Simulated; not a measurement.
# Timings for PbTe: PBE, HSE06 and more

The system is a slab of composition PbTe. A run at the HSE06 level (2 atoms, 6×6×1 k mesh) finished in 65 s, on one NVIDIA H100 GPU and 2 threads of an AMD EPYC 7R13 (Zen 3).

Cell: 2 atoms, edges of 4.288, 4.288 and 27.158 Å, angles of 90°, 90° and 120°. Single points with forces, stress and bands on a path, computed with an electronic-structure code. Settings: no spin polarisation.

| Method | Basis | k mesh | Gap (eV) | Largest force (eV/Å) | Wall time | Hardware | Notes |
| --- | --- | --- | --- | --- | --- | --- | --- |
| PBE | PAW, 420 eV | 12×12×1 | 1.66 | 0.192 | 11 s | 2 threads, AMD EPYC 7R13 (Zen 3) |  |
| r²SCAN | PAW, 500 eV | 12×12×1 | 2.05 | 0.004 | 18 s | 2 threads, AMD EPYC 7R13 (Zen 3) | also fields on a grid |
| HSE06 | PAW, 420 eV | 6×6×1 | 2.26 | 0.092 | 65 s | 1 × NVIDIA H100 + 2 threads, AMD EPYC 7R13 (Zen 3) | also fields on a grid |
| PBE0 | PAW, 420 eV | 6×6×1 | 2.88 | 0.103 | 67 s | 1 × NVIDIA H100 + 2 threads, AMD EPYC 7R13 (Zen 3) |  |

No ratio to PBE is drawn for r²SCAN, HSE06 or PBE0, since the runs differ in hardware or settings.

Another structure of this composition, at the start: 2 atoms, edges of 4.343, 4.343 and 24.600 Å, angles of 90°, 90° and 120°. Relaxations of the atoms and part of the cell, computed with an electronic-structure code. Settings: a 6×6×1 k mesh; no spin polarisation. Each one ran with one NVIDIA H100 GPU and 2 threads of an AMD EPYC 7R13 (Zen 3).

| Method | Basis | Gap (eV) | Wall time | Notes |
| --- | --- | --- | --- | --- |
| LDA | PAW, 420 eV | 1.62 | 40 s | also fields on a grid |
| r²SCAN | PAW, 500 eV | 2.05 | 38 s |  |

No cost ratio is given, since the runs differ in settings.

Starting cell: 2 atoms, edges of 4.288, 4.288 and 27.158 Å, angles of 90°, 90° and 120°. Relaxation of the atoms and part of the cell, run with an electronic-structure code. Settings: plane waves to 420 eV with PAW; a 6×6×1 k mesh; no spin polarisation. HSE06 took 2.6 min on one NVIDIA H100 GPU and 2 threads of an AMD EPYC 7R13 (Zen 3). Result: gap 2.27 eV.

The r²SCAN (single point) run was launched with `dft run input.yaml --threads 2 --pin off --max-ram 18432MiB --backend cpu --events-out ev --progress --plain --runs-dir out`.

Times are wall-clock times, each measured once on a host shared with other jobs, which makes it rough. Other jobs may have used the GPU too. The program was a development build of December 2026, and later builds may differ in speed. Gaps lie between the cell's highest filled and lowest empty level on the k mesh. Results belong to these settings; their convergence is not shown here.
